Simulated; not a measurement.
The cost of calculations on Si9C9

The system is a slab of composition Si9C9. A run at the HSE06 level (18 atoms, 6×4×1 k mesh) finished in 58 s, on one NVIDIA H100 GPU and 2 threads of an AMD EPYC 7R13 (Zen 3).

Cell: 18 atoms, edges of 3.097, 4.380 and 26.388 Å, angles of 90°. Single points, run with an electronic-structure code. Settings: plane waves to 420 eV with PAW (an earlier set); no spin polarisation. Each run used one NVIDIA H100 GPU and 2 threads of an AMD EPYC 7R13 (Zen 3).

Method  k mesh   Gap (eV)  Wall time  Notes
PBE     14×10×1  0.24      26 s       also forces
HSE06   6×4×1    1.00      58 s

No ratio is drawn from the two times, since the runs differ in settings.

Another structure of this composition, at the start: 18 atoms, edges of 3.078, 4.353 and 26.311 Å, angles of 90°. Relaxation of the atoms, run with an electronic-structure code. Settings: plane waves to 500 eV with PAW (an earlier set); a 10×8×1 k mesh; no spin polarisation. r²SCAN+rVV10 took 28 s on one NVIDIA H100 GPU and 2 threads of an AMD EPYC 7R13 (Zen 3). Result: gap 0.49 eV.

Times are wall-clock times, each measured once on a shared host, where other jobs can slow it. Other jobs may have used the GPU too. The program was a development build of December 2026, and later builds may differ in speed. Gaps lie between the cell's highest filled and lowest empty level on the k mesh. The results hold for the settings shown, and need not be converged.
